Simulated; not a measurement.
# C127N at 5 levels of theory: results, times and hardware

The system is a supercell of composition C127N with a charge of +2 per cell. A run at the HSE06 level (128 atoms, 1×1×1 shifted k mesh) took 31 s, on one NVIDIA GB200 GPU and 8 threads of an Arm Neoverse V2. Every run below took under five minutes.

Cell: 128 atoms, edges of 10.052 Å, angles of 60°, 5.61 Å³ per atom. Single points with forces, populations and analysis of states, run with an electronic-structure code. Settings: a 1×1×1 shifted k mesh; spin-polarised; symmetry off.

| Method | Basis | Gap (eV) | Largest force (eV/Å) | Net moment (μB) | Wall time | Hardware |
| --- | --- | --- | --- | --- | --- | --- |
| LDA | PAW, 420 eV | none | 0.052 | 0.00 | 7.7 s | 1 × NVIDIA H100 + 4 threads, AMD EPYC 7R13 (Zen 3) |
| PBE | PAW, 420 eV | 0.02 | 0.084 | 0.54 | 6.8 s | 1 × NVIDIA H100 + 4 threads, AMD EPYC 7R13 (Zen 3) |
| r²SCAN | PAW, 500 eV | 0.07 | 0.151 | 0.94 | 10 s | 1 × NVIDIA H100 + 4 threads, AMD EPYC 7R13 (Zen 3) |
| HSE06 | PAW, 420 eV | 0.36 | 0.085 | 1.00 | 31 s | 1 × NVIDIA GB200 + 8 threads, Arm Neoverse V2 |
| PBE0 | PAW, 420 eV | 1.03 | 0.087 | 1.00 | 63 s | 1 × NVIDIA H100 + 4 threads, AMD EPYC 7R13 (Zen 3) |

No ratio to PBE is drawn for r²SCAN, HSE06 or PBE0, because of different hardware or settings or searches for a lower state. From PBE to HSE06 the gap goes from 0.02 to 0.36 eV. At one k point in this cell, the results of HSE06 and PBE0 may be off.

The HSE06 run was launched with `dft run in.yaml --threads 8 --pin off --max-ram 118750MiB --runs-dir r --events-out ev --progress --plain --backend cuda --devices 0, --max-vram 170GiB`.

Times are wall-clock times, each measured once on a shared host, where other jobs can slow it. Other jobs may have used the GPU too. The program was a development build of December 2026, and later builds may differ in speed. With spin, its times can include a search for a lower state. Gaps lie between the cell's highest filled and lowest empty level on the k mesh. The 1×1×1 mesh is coarse, and a denser one would cost more. Some runs may not have reached the lowest state. The results hold for the settings shown, and need not be converged.
